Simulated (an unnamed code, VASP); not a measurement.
Na33Cl32: PBEsol and HSE06

The system is a supercell of composition Na33Cl32 with a charge of −1 per cell. A run at the HSE06 level (65 atoms, 1×1×1 shifted k mesh) needed 26 s in the unnamed code, on one NVIDIA GB300 GPU and 8 threads of an Arm Neoverse V2.

Cell: 65 atoms, edges of 11.200 Å, angles of 90°, 21.61 Å³ per atom. Single point with forces, populations and analysis of states, run with the unnamed code. Settings: plane waves to 420 eV with PAW; a 1×1×1 shifted k mesh; no spin polarisation; symmetry off. HSE06 took 26 s on one NVIDIA GB300 GPU and 8 threads of an Arm Neoverse V2. Result: largest force 0.025 eV/Å.

At one k point in this cell, the results of HSE06 may be off.

The cell is the same as above. Single point with forces and stress, computed with VASP 6.6.1. Settings: plane waves to 520 eV with PAW (Cl, Na_pv); a 1×1×1 shifted k mesh; no spin polarisation; symmetry off; PBEsol. Result: largest force 0.048 eV/Å.

The HSE06 run was launched with:
    dft run in.yaml --threads 8 --pin off --max-ram 118750MiB --runs-dir r --events-out ev --progress --plain --backend cuda --devices 0,

Each time is the wall time of a single run on a host shared with other jobs, which makes it rough. Other jobs may have used the GPU too. The unnamed code was a development build of December 2026, and later builds may differ in speed. Results belong to these settings; their convergence is not shown here.
